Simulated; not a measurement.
# Timings for NaO4I: r²SCAN, HSE06 and more

The system is a crystal of composition NaO4I. A run at the HSE06 level (12 atoms, 2×2×2 k mesh) took 54 s, on 4 threads of an Intel Xeon 6975P-C (Granite Rapids).

Cell: 12 atoms, space group I4_1/a, edges of 7.006 Å, angles of 135.4°, 135.4° and 64.9°, 13.94 Å³ per atom. Single points with forces, stress, DOS, Bader charges, populations and fields on a grid, run with an electronic-structure code. Settings: no spin polarisation. Each run used 4 threads of an Intel Xeon 6975P-C (Granite Rapids).

| Method | Basis | k mesh | Gap (eV) | Pressure (GPa) | Largest force (eV/Å) | Wall time | Notes |
| --- | --- | --- | --- | --- | --- | --- | --- |
| r²SCAN | PAW (an earlier set), 500 eV | 6×6×6 | 2.63 | 0.0 | 0.007 | 42 s | also bands on a path |
| HSE06 | PAW (an earlier set), 420 eV | 2×2×2 | 3.93 | −1.0 | 0.502 | 54 s | also bands on a path |
| PBE0 | PAW (an earlier set), 420 eV | 2×2×2 | 4.70 | −1.1 | 0.499 | 32 s |  |

No ratio to r²SCAN is drawn for HSE06 or PBE0, since the runs differ in settings.

Starting cell: 12 atoms, space group I4_1/a, edges of 6.995 Å, angles of 135.1°, 135.1° and 65.3°, 13.99 Å³ per atom. Relaxation of cell and atoms, computed with an electronic-structure code. Settings: plane waves to 500 eV with PAW; a 6×6×6 k mesh; no spin polarisation. r²SCAN+rVV10 took 18 s on one NVIDIA H100 GPU and 2 threads of an AMD EPYC 7R13 (Zen 3). Result: relaxed volume 13.50 Å³/atom, gap 2.58 eV.

The HSE06 run was launched with `dft run input.yaml --threads 4 --pin off --max-ram 10240MiB --backend cpu --events-out ev --progress --plain --runs-dir out`.

Times are wall-clock times, each measured once on a shared host, where other jobs can slow it. Other jobs may have used the GPU too. The times of the program are those of a development build of December 2026. Gaps are read on the k mesh, which can miss the band edges. The 2×2×2 mesh is coarse, and a denser one would cost more. Results belong to these settings; their convergence is not shown here.
